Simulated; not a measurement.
# How long does r²SCAN take for AgCuO2?

The system is a periodic cell of composition AgCuO2. A run at the r²SCAN level (4 atoms, 6×4×4 k mesh) finished in 4.7 s, on 2 threads of an Arm Neoverse V2. Every run below took under a minute.

Cell: 4 atoms, space group P-1, edges of 2.932, 3.910 and 4.486 Å, angles of 73.9°, 71.4° and 71.8°, 11.35 Å³ per atom. Single points, computed with an electronic-structure code. Settings: no spin polarisation.
- LDA (plane waves to 420 eV with PAW; 6×4×4 mesh): 4.7 s on 1 thread of an Intel Xeon Platinum 8259CL (Cascade Lake); no gap
- PBE (plane waves to 420 eV with PAW; 10×7×7 mesh; also forces and stress): 16 s on 2 threads of an Intel Xeon at 2.5 GHz (Skylake/Cascade Lake); no gap, pressure 4.6 GPa, largest force 0.178 eV/Å
- r²SCAN (plane waves to 500 eV with PAW; 6×4×4 mesh; also forces and stress): 4.7 s on 2 threads of an Arm Neoverse V2; gap 0.17 eV, pressure −1.8 GPa, largest force 0.381 eV/Å

No ratio to PBE is drawn for r²SCAN, since the runs differ in hardware and settings.

The r²SCAN run was launched with `dft run input.yaml --threads 2 --pin off --max-ram 5632MiB --backend cpu --events-out ev --progress --plain --runs-dir out`.

Times are wall-clock times, each measured once on a shared host, where other jobs can slow it. The program was a development build of December 2026, and later builds may differ in speed. Gaps are read on the k mesh, which can miss the band edges. The results hold for the settings shown, and need not be converged.
